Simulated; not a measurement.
CH5AlO at 2 levels of theory: results, times and hardware

CH5AlO has 8 atoms, and is taken here as neutral and with spin multiplicity 1. A run at the r²SCAN-D4/def2-SVP level (71 basis functions) took 6.3 s, on 1 thread of an Intel Xeon at 2.5 GHz (Skylake/Cascade Lake). Every run below took under ten seconds.

Neighbour distances: Al–O 1.86 Å, C–O 1.14 Å, Al–H 1.56 to 1.58 Å. No bond of normal length joins CH3AlO, H and H, which come within 0.85 Å. Single points, computed with an electronic-structure code. Each one ran with 1 thread of an Intel Xeon at 2.5 GHz (Skylake/Cascade Lake).

Method     Basis                    Energy (hartree)  Wall time  Notes
r²SCAN-D4  def2-SVP (71 functions)  −358.39007        6.3 s      no search from other starts
HF         STO-3G (24 functions)    −353.03656        1.7 s

No cost ratio is given, since the runs differ in settings. A busy host probably lengthened the run of r²SCAN-D4/def2-SVP.

The r²SCAN-D4/def2-SVP run was launched with:
    dft run input.yaml --threads 1 --pin off --max-ram 2610MiB --events-out events.jsonl --progress --plain --runs-dir runs

Times are wall-clock times, each measured once on a host shared with other jobs, which makes it rough. The times of the program are those of a development build of December 2026. Unless noted, its times include a search for a lower state from other starts. Results belong to these settings; their convergence is not shown here.
